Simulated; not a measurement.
# Ti4Sn3Si at 2 levels of theory: results, times and hardware

The system is a crystal of composition Ti4Sn3Si. A relaxation of cell and atoms at the r²SCAN level (16 atoms, 6×6×6 k mesh) took 7.2 min, on 2 threads of a virtual AMD Turin (Zen 5).

Starting cell: 16 atoms, space group Fmmm, edges of 6.064, 6.064 and 8.025 Å, angles of 90°, 90° and 100.1°, 18.16 Å³ per atom. Relaxation of cell and atoms, computed with an electronic-structure code. Settings: plane waves to 500 eV with PAW; a 6×6×6 k mesh; no spin polarisation. r²SCAN took 7.2 min on 2 threads of a virtual AMD Turin (Zen 5). Result: relaxed volume 18.36 Å³/atom, no gap.

Starting cell: 16 atoms, space group Cmmm, edges of 6.001, 6.001 and 7.970 Å, angles of 90°, 90° and 99.3°, 17.70 Å³ per atom. Relaxation of cell and atoms, computed with an electronic-structure code. Settings: plane waves to 420 eV with PAW; a 6×6×6 k mesh; no spin polarisation. PBEsol took 12 min on 2 threads of an Arm Neoverse N1. Result: relaxed volume 17.84 Å³/atom, no gap.

The r²SCAN run was launched with `dft run input.yaml --threads 2 --pin off --max-ram 5120MiB --backend cpu --events-out ev --progress --plain --runs-dir out`.

Times are wall-clock times, each measured once on a shared host, where other jobs can slow it. The times of the program are those of a development build of December 2026. The results hold for the settings shown, and need not be converged.
